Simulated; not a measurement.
# What HF and r²SCAN cost for CH6AlBGe

CH6AlBGe has 10 atoms, and is taken here as neutral and with spin multiplicity 1. A run at the r²SCAN-D4/def2-SVP level (108 basis functions) took 0.96 s, on 2 threads of an Intel Xeon 6975P-C (Granite Rapids).

Neighbour distances include: Al–Ge 2.52 Å, Ge–C 2.22 Å, B–Ge 2.09 Å, Al–C 2.19 Å. Single points, computed with an electronic-structure code. Each one ran with 2 threads of an Intel Xeon 6975P-C (Granite Rapids).

| Method | Basis | Energy (hartree) | HOMO–LUMO gap (eV) | Wall time | Notes |
| --- | --- | --- | --- | --- | --- |
| r²SCAN-D4 | def2-SVP (108 functions) | −2385.47989 | 1.91 | 0.96 s | no search from other starts |
| HF | STO-3G (43 functions) | −2355.95910 | – | 0.18 s |  |

No cost ratio is given, since the runs differ in settings.

The r²SCAN-D4/def2-SVP run was launched with `dft run input.yaml --threads 2 --pin off --max-ram 4350MiB --events-out events.jsonl --progress --plain --runs-dir runs`.

Each time is the wall time of a single run on a host shared with other jobs, which makes it rough. The program was a development build of December 2026, and later builds may differ in speed. Unless noted, its times include a search for a lower state from other starts. The results hold for the settings shown, and need not be converged.
